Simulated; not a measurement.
What PBE and r²SCAN cost for LaRh3B2

The system is a crystal of composition LaRh3B2. A relaxation of cell and atoms at the r²SCAN level (6 atoms, 9×9×12 k mesh) finished in 57 s, on 2 threads of an Intel Xeon Platinum 8488C (Sapphire Rapids). Every run below took under a minute.

Starting cell: 6 atoms, space group P6/mmm, edges of 5.505, 5.505 and 3.156 Å, angles of 90°, 90° and 120°, 13.80 Å³ per atom. Relaxations of cell and atoms, computed with an electronic-structure code. Settings: a 9×9×12 k mesh; no spin polarisation. Each run used 2 threads of an Intel Xeon Platinum 8488C (Sapphire Rapids).

Method      Basis        Relaxed volume (Å³/atom)  Gap (eV)  Wall time
LDA         PAW, 420 eV  13.08                     none      32 s
PBE-D3(BJ)  PAW, 420 eV  13.41                     none      32 s
r²SCAN      PAW, 500 eV  13.64                     none      57 s

No ratio to PBE-D3(BJ) is drawn for r²SCAN, since the runs differ in settings.

The r²SCAN run was launched with:
    dft run input.yaml --threads 2 --pin off --max-ram 5120MiB --backend cpu --events-out ev --progress --plain --runs-dir out

Times are wall-clock times, each measured once on a shared host, where other jobs can slow it. The program was a development build of December 2026, and later builds may differ in speed. The results hold for the settings shown, and need not be converged.
